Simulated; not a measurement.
# Cr2O2: results and run times by method

Cr2O2 has 4 atoms, and is taken here as neutral and with spin multiplicity 5, which need not be its ground state. A run at the RPA@PBE/def2-TZVP level (152 basis functions) took 5.5 s, on 4 threads of an Arm Neoverse V2, building on an earlier run. Every run below took under a minute.

Neighbour distances: Cr–Cr 3.28 Å, Cr–O 1.56 to 1.83 Å. Single points, computed with an electronic-structure code. Settings: unrestricted; no search from other starts. Hardware for each run: 4 threads of an Arm Neoverse V2.

| Method | Basis | Energy (hartree) | Correlation energy (hartree) | Wall time | Notes |
| --- | --- | --- | --- | --- | --- |
| LDA | def2-TZVP (152 functions) | −2233.94752 | – | 3.0 s | started from an earlier run |
| PBE-D4 | def2-TZVP (152 functions) | −2238.89474 | – | 5.5 s | started from an earlier run |
| r²SCAN-D4 | def2-TZVP (152 functions) | −2239.37721 | – | 14 s | started from an earlier run |
| HF | STO-3G (46 functions) | −2212.48415 | – | 1.2 s |  |
| BHLYP-D4 | def2-TZVP (152 functions) | −2239.29121 | – | 11 s | started from an earlier run |
| PBE0-D4 | def2-TZVP (152 functions) | −2238.87945 | – | 9.0 s | started from an earlier run |
| r²SCANh-D4 | def2-TZVP (152 functions) | −2239.32694 | – | 16 s | started from an earlier run |
| MP2 | def2-TZVP (152 functions) | −2237.62186 | −1.24839 | 6.0 s | 12 frozen orbitals; started from an earlier run |
| RPA@PBE | def2-TZVP (152 functions) | −2238.14731 | −1.95908 | 5.5 s | 12 frozen orbitals; started from an earlier run |

No ratio to PBE-D4/def2-TZVP is drawn for the higher levels, because of a start from an earlier run. ⟨S²⟩ of the unrestricted determinant reaches 8.04, against 6.00 for a pure spin state.

The RPA@PBE/def2-TZVP run was launched with `dft run in.yaml --threads 4 --pin off --events-out ev --progress --plain --max-ram 3916MiB`.

Times are wall-clock times, each measured once on a host shared with other jobs, which makes it rough. The times of the program are those of a development build of December 2026. Results belong to these settings; their convergence is not shown here.
